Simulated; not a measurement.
# What PBE and CCSD(T) cost for B4O5

B4O5 has 9 atoms, and is taken here as neutral and with spin multiplicity 1. A run at the CCSD(T)/def2-SVP level (126 basis functions) needed 13 s, on 4 threads of an Intel Xeon Platinum 8488C (Sapphire Rapids), building on an earlier run.

Neighbour distances: O–O 1.47 Å, B–O 1.21 to 1.38 Å, B–B 1.68 Å. Single points, run with an electronic-structure code. Settings: no search from other starts. Each run used 4 threads of an Intel Xeon Platinum 8488C (Sapphire Rapids).

| Method | Basis | Energy (hartree) | Correlation energy (hartree) | HOMO–LUMO gap (eV) | Dipole (D) | Wall time | Notes |
| --- | --- | --- | --- | --- | --- | --- | --- |
| PBE-D4 | def2-TZVP (279 functions) | −475.34190 | – | 2.68 | 0.75 | 2.2 s | started from an earlier run; also forces |
| B97M-V | def2-TZVP (279 functions) | −475.81044 | – | 3.48 | – | 6.0 s | started from an earlier run |
| r²SCAN-D4 | def2-TZVP (279 functions) | −475.62802 | – | 3.23 | – | 3.1 s | started from an earlier run |
| HF | STO-3G (45 functions) | −466.96068 | – | 12.87 | – | 0.20 s |  |
| HSE06-D4 | def2-TZVP (279 functions) | −475.31294 | – | 4.25 | – | 3.9 s | started from an earlier run |
| PBE0-D4 | def2-TZVP (279 functions) | −475.33521 | – | 5.04 | – | 4.3 s | started from an earlier run |
| B2PLYP | def2-TZVP (279 functions) | −475.55310 | – | – | – | 6.0 s | 9 frozen orbitals; started from an earlier run |
| MP2 | def2-TZVP (279 functions) | −474.89248 | −1.47479 | – | – | 4.0 s | 9 frozen orbitals; started from an earlier run |
| CCSD(T) | def2-SVP (126 functions) | −474.10309 | −1.25558 | – | – | 13 s | 9 frozen orbitals; started from an earlier run |

No ratio to PBE-D4/def2-TZVP is drawn for the higher levels, since the runs differ in settings.

The CCSD(T)/def2-SVP run was launched with `dft run in.yaml --threads 4 --pin off --events-out ev --progress --plain --max-ram 4787MiB`.

Times are wall-clock times, each measured once on a shared host, where other jobs can slow it. The times of the program are those of a development build of December 2026. Results belong to these settings; their convergence is not shown here.
